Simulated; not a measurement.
# C3H8OSeSi at 3 levels of theory: results, times and hardware

C3H8OSeSi (SMILES C[SiH]1OCC[Se]1) has 14 atoms, and is taken here as neutral and with spin multiplicity 1. A run at the CCSD(T)/def2-SVP level (146 basis functions) needed 47 s, on 2 threads of an Intel Xeon at 2.7 GHz. Every run below took under a minute.

Neighbour distances include: Si–Se 2.31 Å, C–Se 2.00 Å, Si–O 1.70 Å, Si–C 1.88 Å. Single points, computed with an electronic-structure code. Hardware for each run: 2 threads of an Intel Xeon at 2.7 GHz.
- MP2 (def2-TZVPP, 326 functions; 18 frozen orbitals): 17 s; energy −2883.20747 hartree, correlation energy −1.14323 hartree
- CCSD(T) (def2-SVP, 146 functions; 18 frozen orbitals): 47 s; energy −2882.45354 hartree, correlation energy −1.01789 hartree

No cost ratio is given, since the runs differ in settings.

Another geometry was used too. Neighbour distances include: Si–Se 2.29 Å, C–Se 1.97 Å, Si–O 1.63 Å, Si–C 1.89 Å. Single point, run with an electronic-structure code. Settings: def2-SVP (146 functions); no search from other starts. r²SCAN-D4 took 2.9 s on 2 threads of an Intel Xeon at 2.7 GHz. Result: energy −2884.80333 hartree.

The CCSD(T)/def2-SVP run was launched with `dft run input.yaml --threads 2 --pin off --max-ram 5220MiB --events-out events.jsonl --progress --plain --runs-dir runs`.

Times are wall-clock times, each measured once on a host shared with other jobs, which makes it rough. The program was a development build of December 2026, and later builds may differ in speed. Unless noted, its times include a search for a lower state from other starts. Results belong to these settings; their convergence is not shown here.
